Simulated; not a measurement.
# Timings for CH5FGe: PBE and r²SCANh

CH5FGe has 8 atoms, and is taken here as neutral and with spin multiplicity 1. A geometry optimisation at the r²SCANh/def2-SVP level (85 basis functions) needed 47 s, on 2 threads of an Arm Neoverse V1. Every run below took under a minute.

Neighbour distances at the start: Ge–F 1.76 Å, Ge–H 1.61 Å, C–H 1.10 Å. No bond of normal length joins GeHF and CH4, which come within 2.54 Å. Geometry optimisation, computed with an electronic-structure code. Settings: def2-SVP (85 functions). r²SCANh took 47 s on 2 threads of an Arm Neoverse V1. Result: energy −2217.49275 hartree, dipole 1.86 D.

Neighbour distances at the start: Ge–F 1.79 Å, Ge–H 1.64 Å, C–H 1.11 Å. No bond of normal length joins GeHF and CH4, which come within 2.56 Å. Geometry optimisation, computed with an electronic-structure code. Settings: def2-SVP (85 functions). PBE took 2.8 s on 2 threads of an AMD EPYC 9R45 (Zen 5). Result: energy −2217.11359 hartree, dipole 1.76 D.

The r²SCANh run was launched with `dft run input.yaml --threads 2 --pin off --max-ram 3072MiB --backend cpu --events-out ev --progress --plain --runs-dir out`.

Times are wall-clock times, each measured once on a shared host, where other jobs can slow it. The times of the program are those of a development build of December 2026. Unless noted, its times include a search for a lower state from other starts. The results hold for the settings shown, and need not be converged.
